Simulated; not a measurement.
# C4H4BrClO2 at 2 levels of theory: results, times and hardware

C4H4BrClO2 (SMILES O=C=C(Cl)OCCBr) has 12 atoms, and is taken here as neutral and with spin multiplicity 1. A run at the r²SCAN-D4/def2-SVP level (154 basis functions) needed 2.4 s, on 4 threads of an Arm Neoverse V1. Every run below took under ten seconds.

Neighbour distances include: C–Br 1.94 Å, C–Cl 1.78 Å, C–O 1.16 to 1.43 Å, C–C 1.31 to 1.52 Å. Single points, run with an electronic-structure code. Hardware for each run: 4 threads of an Arm Neoverse V1.

| Method | Basis | Energy (hartree) | Wall time | Notes |
| --- | --- | --- | --- | --- |
| r²SCAN-D4 | def2-SVP (154 functions) | −3338.68027 | 2.4 s | no search from other starts |
| HF | STO-3G (61 functions) | −3298.79722 | 0.34 s |  |

No ratio is drawn from the two times, since the runs differ in settings.

The r²SCAN-D4/def2-SVP run was launched with `dft run input.yaml --threads 4 --pin off --max-ram 7830MiB --events-out events.jsonl --progress --plain --runs-dir runs`.

Each time is the wall time of a single run on a shared host, where other jobs can slow it. The program was a development build of December 2026, and later builds may differ in speed. Unless noted, its times include a search for a lower state from other starts. Results belong to these settings; their convergence is not shown here.
